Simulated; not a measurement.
# CH5AlNO: results and run times by method

CH5AlNO (SMILES C=[NH+][AlH][OH]) has 9 atoms, and is taken here with a charge of +1 and with spin multiplicity 1. A run at the CCSD(T)/def2-TZVP level (160 basis functions) needed 19 s, on 2 threads of an Arm Neoverse V2. Every run below took under a minute.

Neighbour distances include: Al–O 1.67 Å, Al–N 1.94 Å, C–N 1.28 Å, Al–H 1.55 Å. Single points, computed with an electronic-structure code. Each run used 2 threads of an Arm Neoverse V2.

| Method | Basis | Energy (hartree) | Correlation energy (hartree) | HOMO–LUMO gap (eV) | Wall time | Notes |
| --- | --- | --- | --- | --- | --- | --- |
| PBE0 | def2-TZVPD (202 functions) | −413.10212 | – | 6.64 | 4.2 s | also forces |
| CCSD(T) | def2-TZVP (160 functions) | −412.64773 | −0.70719 | – | 19 s | 8 frozen orbitals |

No ratio is drawn from the two times, since the runs differ in settings.

Another geometry was used too. Neighbour distances include: Al–O 1.61 Å, Al–N 1.97 Å, C–N 1.27 Å, Al–H 1.49 Å. Single point, run with an electronic-structure code. Settings: def2-SVP (85 functions); no search from other starts. r²SCAN-D4 took 1.1 s on 2 threads of an Arm Neoverse V2. Result: energy −412.99866 hartree.

The CCSD(T)/def2-TZVP run was launched with `dft run input.yaml --threads 2 --pin off --max-ram 4350MiB --events-out events.jsonl --progress --plain --runs-dir runs`.

Times are wall-clock times, each measured once on a shared host, where other jobs can slow it. The program was a development build of December 2026, and later builds may differ in speed. Unless noted, its times include a search for a lower state from other starts. Results belong to these settings; their convergence is not shown here.
